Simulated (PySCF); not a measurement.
# What revPBE and PBE0 cost for C4H10SeSi

C4H10SeSi (SMILES [SeH][SiH2]C1CCC1) has 16 atoms, and is taken here as neutral and with spin multiplicity 1. A TDDFT calculation at the PBE0/def2-SVPD level (225 basis functions) finished in 36 s in PySCF, on 1 thread of an Arm Neoverse V1.

Neighbour distances include: Si–Se 2.29 Å, Si–C 1.90 Å, C–C 1.53 to 1.54 Å, Se–H 1.43 Å. TDDFT calculations with polarisability, computed with PySCF 2.14.0 (with in-house routines). Settings: density fitting. Hardware for each run: 1 thread of an Arm Neoverse V1.

| Method | Basis | Lowest singlet excitation (eV) | HOMO–LUMO gap (eV) | Wall time | Notes |
| --- | --- | --- | --- | --- | --- |
| revPBE | def2-SVP (156 functions) | 5.16 | 4.98 | 24 s | 3 singlets |
| PBE0 | def2-SVPD (225 functions) | 5.29 | 6.64 | 36 s | 6 singlets and 2 triplets |

No ratio is drawn from the two times, since the runs differ in settings.

Times are wall-clock times, each measured once on a shared host, where other jobs can slow it. The results hold for the settings shown, and need not be converged.
